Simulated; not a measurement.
# The cost of calculations on C4H5NO

C4H5NO (SMILES C=C1COC1=N) has 11 atoms, and is taken here as neutral and with spin multiplicity 1. A run at the CCSD(T)/def2-TZVPP level (256 basis functions) finished in 3.4 min, on 4 threads of an Arm Neoverse V1.

Neighbour distances include: C–O 1.37 to 1.45 Å, C–N 1.25 Å, C–C 1.32 to 1.50 Å, N–H 1.02 Å. Single points, run with an electronic-structure code. Each one ran with 4 threads of an Arm Neoverse V1.

| Method | Basis | Energy (hartree) | Correlation energy (hartree) | HOMO–LUMO gap (eV) | Dipole (D) | Wall time | Notes |
| --- | --- | --- | --- | --- | --- | --- | --- |
| PBE-D4 | def2-TZVPP (256 functions) | −285.12536 | – | 3.97 | 4.01 | 2.8 s | also forces |
| r²SCAN-D4 | def2-TZVPP (256 functions) | −285.29935 | – | 4.34 | 4.17 | 4.9 s | also forces |
| B3LYP-D4 | def2-TZVPP (256 functions) | −285.47271 | – | 5.72 | 4.26 | 4.5 s | also forces |
| PBE0-D4 | def2-TZVPP (256 functions) | −285.13333 | – | 6.15 | – | 2.7 s |  |
| ωB97X-V | def2-TZVPP (256 functions) | −285.36735 | – | 10.68 | – | 7.5 s |  |
| B2PLYP | def2-TZVPP (256 functions) | −285.22640 | – | – | – | 6.0 s | 6 frozen orbitals |
| MP2 | def2-QZVPP (492 functions) | −284.88587 | −1.13506 | – | – | 28 s | 6 frozen orbitals |
| CCSD(T) | def2-TZVPP (256 functions) | −284.87831 | −1.13995 | – | – | 3.4 min | 6 frozen orbitals |

At the same numerical settings on the same kind of machine, r²SCAN-D4/def2-TZVPP took about 1.8 times as long as PBE-D4/def2-TZVPP, and B3LYP-D4/def2-TZVPP about 1.6 times. No ratio to PBE-D4/def2-TZVPP is drawn for the other higher levels, since the runs differ in settings.

The CCSD(T)/def2-TZVPP run was launched with `dft run in.yaml --threads 4 --pin off --events-out ev --progress --plain --max-ram 10444MiB`.

Each time is the wall time of a single run on a host shared with other jobs, which makes it rough. The times of the program are those of a development build of December 2026. Unless noted, its times include a search for a lower state from other starts. The results hold for the settings shown, and need not be converged.
